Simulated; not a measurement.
# Timings for AlSe3: PBE, PBE0 and more

AlSe3 has 4 atoms, and is taken here with a charge of −1 and with spin multiplicity 3, which need not be its ground state. A run at the PBE0-D4/def2-TZVPD level (214 basis functions) took 16 s, on 2 threads of an AMD EPYC 7R13 (Zen 3). Every run below took under a minute.

Neighbour distances: Se–Se 2.41 Å, Al–Se 2.20 to 2.38 Å. Single points, run with an electronic-structure code. Settings: def2-TZVPD (214 functions); unrestricted; no search from other starts. Each run used 2 threads of an AMD EPYC 7R13 (Zen 3).

| Method | Energy (hartree) | Wall time | Notes |
| --- | --- | --- | --- |
| PBE-D4 | −7446.05440 | 9.5 s | started from an earlier run |
| r²SCAN-D4 | −7447.20326 | 16 s | started from an earlier run |
| PBE0-D4 | −7446.29904 | 16 s |  |

No ratio to PBE-D4 is drawn for r²SCAN-D4 or PBE0-D4, because of different settings or a start from an earlier run. The highest filled level lies above zero in at least one run, where the extra charge is then held only by the finite basis.

The PBE0-D4 run was launched with `dft run in.yaml --threads 2 --pin off --events-out ev --progress --plain --max-ram 31744MiB --backend cpu`.

Times are wall-clock times, each measured once on a host shared with other jobs, which makes it rough. The program was a development build of December 2026, and later builds may differ in speed. Results belong to these settings; their convergence is not shown here.
